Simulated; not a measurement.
# What PBEsol and HSE06 cost for Na32AsF31

The system is a supercell of composition Na32AsF31 with a charge of −2 per cell. A run at the HSE06 level (64 atoms, 1×1×1 shifted k mesh) finished in 43 s, on one NVIDIA H100 GPU and 2 threads of an AMD EPYC 7R13 (Zen 3).

Cell: 64 atoms, edges of 9.260 Å, angles of 90°, 12.41 Å³ per atom. Single point with forces, populations, fields on a grid and analysis of states, run with an electronic-structure code. Settings: plane waves to 420 eV with PAW; a 1×1×1 shifted k mesh; no spin polarisation; symmetry off. HSE06 took 43 s on one NVIDIA H100 GPU and 2 threads of an AMD EPYC 7R13 (Zen 3). Result: gap 2.53 eV, largest force 0.092 eV/Å.

Starting cell: 64 atoms, edges of 9.260 Å, angles of 90°, 12.41 Å³ per atom. Its atoms' positions may differ from those above. Relaxation of the atoms, run with an electronic-structure code. Further output: populations and fields on a grid. Settings: plane waves to 420 eV with PAW; a 1×1×1 shifted k mesh; no spin polarisation; symmetry off. PBEsol took 20 s on one NVIDIA H100 GPU and 2 threads of an AMD EPYC 7R13 (Zen 3). Result: gap 1.59 eV.

A busy host probably lengthened the run of PBEsol.

The HSE06 run was launched with `dft run in.yaml --threads 2 --pin off --max-ram 30400MiB --runs-dir r --events-out ev --progress --plain --backend cuda --devices 0, --max-vram 18GiB`.

Times are wall-clock times, each measured once on a host shared with other jobs, which makes it rough. Other jobs may have used the GPU too. The program was a development build of December 2026, and later builds may differ in speed. Gaps lie between the cell's highest filled and lowest empty level on the k mesh. Results belong to these settings; their convergence is not shown here.
